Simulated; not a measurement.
# What PBE and r²SCAN cost for LiAlH4

The system is a periodic cell of composition LiAlH4. A run at the r²SCAN level (24 atoms, 2×6×4 k mesh) finished in 8.0 min, on 1 thread of an Arm Neoverse V2. Every run below took under ten minutes.

Cell: 24 atoms, space group Pca2_1, edges of 10.556, 4.595 and 5.374 Å, angles of 90°, 10.86 Å³ per atom. Single points with forces, stress, bands on a path, DOS, populations and fields on a grid, computed with an electronic-structure code. Settings: a 2×6×4 k mesh; no spin polarisation. Hardware for each run: 1 thread of an Arm Neoverse V2.

| Method | Basis | Gap (eV) | Pressure (GPa) | Largest force (eV/Å) | Wall time |
| --- | --- | --- | --- | --- | --- |
| PBE | PAW, 420 eV | 3.54 | 0.0 | 0.013 | 4.9 min |
| r²SCAN | PAW, 500 eV | 4.06 | −0.9 | 0.148 | 8.0 min |

No cost ratio is given, since the runs differ in settings.

The r²SCAN run was launched with `dft run input.yaml --threads 1 --pin off --max-ram 2560MiB --backend cpu --events-out ev --progress --plain --runs-dir out`.

Times are wall-clock times, each measured once on a host shared with other jobs, which makes it rough. The program was a development build of December 2026, and later builds may differ in speed. Gaps are read on the k mesh, which can miss the band edges. Results belong to these settings; their convergence is not shown here.
